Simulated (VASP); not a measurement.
# TiTl at 2 levels of theory: results, times and hardware

The system is a crystal of composition TiTl. A run at the PBE0 level (4 atoms, 4×4×1 k mesh) finished in 27 min in VASP, with 1 MPI rank on an Intel Xeon Platinum 8375C (Ice Lake).

Starting cell: 4 atoms, space group P4/nmm, edges of 2.985, 2.985 and 9.203 Å, angles of 90°, 20.50 Å³ per atom. Relaxation of cell and atoms, computed with VASP 6.6.1. Settings: plane waves to 600 eV with PAW (Ti_sv, Tl_d); an 11×11×4 k mesh; no spin polarisation. PBE took 9.2 min with 1 MPI rank on an AMD EPYC 9R45 (Zen 5). Result: relaxed volume 22.44 Å³/atom, no gap.

The cell is the same as at the start above. Single point with forces and stress, computed with VASP 6.6.1. Settings: plane waves to 520 eV with PAW (Ti_sv, Tl_d); a 4×4×1 k mesh; no spin polarisation. PBE0 took 27 min with 1 MPI rank on an Intel Xeon Platinum 8375C (Ice Lake). Result: no gap, pressure 1.8 GPa, largest force 2.048 eV/Å.

The forces show that the atoms are well away from equilibrium. The time of PBE0 includes a first step with PBE, which took 21 s.

Each step of the PBE0 run was launched with `mpirun -np 1 vasp_std > vasp.out`.

Times are wall-clock times, each measured once on a shared host, where other jobs can slow it. The 4×4×1 mesh is coarse, and a denser one would cost more. The results hold for the settings shown, and need not be converged.
